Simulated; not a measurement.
The cost of calculations on LaPd3S4

The system is a crystal of composition LaPd3S4. A relaxation of cell and atoms at the r²SCAN level (16 atoms, 6×6×6 k mesh) finished in 1.7 min, on 4 threads of an Arm Neoverse V1.

Starting cell: 16 atoms, space group Pm-3n, edges of 6.789 Å, angles of 90°, 19.56 Å³ per atom. Relaxations of cell and atoms, run with an electronic-structure code. Settings: a 6×6×6 k mesh; no spin polarisation. Each run used 4 threads of an Arm Neoverse V1.

Method      Basis        Relaxed volume (Å³/atom)  Gap (eV)  Wall time  Notes
PBE-D3(BJ)  PAW, 420 eV  18.87                     none      48 s
PBEsol      PAW, 420 eV  18.64                     none      59 s
r²SCAN      PAW, 500 eV  19.37                     none      1.7 min    also fields on a grid

No ratio to PBE-D3(BJ) is drawn for r²SCAN, since the runs differ in settings.

The r²SCAN run was launched with:
    dft run input.yaml --threads 4 --pin off --max-ram 10240MiB --backend cpu --events-out ev --progress --plain --runs-dir out

Times are wall-clock times, each measured once on a shared host, where other jobs can slow it. The program was a development build of December 2026, and later builds may differ in speed. The results hold for the settings shown, and need not be converged.
